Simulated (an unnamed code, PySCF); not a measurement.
C4H10B2: results and run times by method

C4H10B2 (SMILES BCC1CC1B) has 16 atoms, and is taken here as neutral and with spin multiplicity 1.

Neighbour distances: C–C 1.48 to 1.53 Å, B–C 1.53 to 1.57 Å, C–H 1.08 to 1.10 Å, B–H 1.17 Å. Single points, computed with the unnamed code. Each one ran with 4 threads of an Arm Neoverse V2.

Method     Basis                     Energy (hartree)  Wall time  Notes
r²SCAN-D4  def2-SVP (134 functions)  −207.77128        1.5 s      no search from other starts
HF         STO-3G (40 functions)     −204.13723        0.12 s

No ratio is drawn from the two times, since the runs differ in settings.

Neighbour distances: C–C 1.48 to 1.53 Å, B–C 1.53 to 1.57 Å, C–H 1.08 to 1.10 Å, B–H 1.17 Å. NMR calculation with field gradients, run with PySCF 2.14.0 (with in-house routines). Settings: pcSseg-1 (152 functions); density fitting; PBE0. Result: mean C shielding 154.8 ppm, mean H shielding 27.72 ppm, HOMO–LUMO gap 6.41 eV.

The r²SCAN-D4/def2-SVP run was launched with:
    dft run input.yaml --threads 4 --pin off --max-ram 7830MiB --events-out events.jsonl --progress --plain --runs-dir runs

Times are wall-clock times, each measured once on a shared host, where other jobs can slow it. The unnamed code was a development build of December 2026, and later builds may differ in speed. Unless noted, its times include a search for a lower state from other starts. Results belong to these settings; their convergence is not shown here.
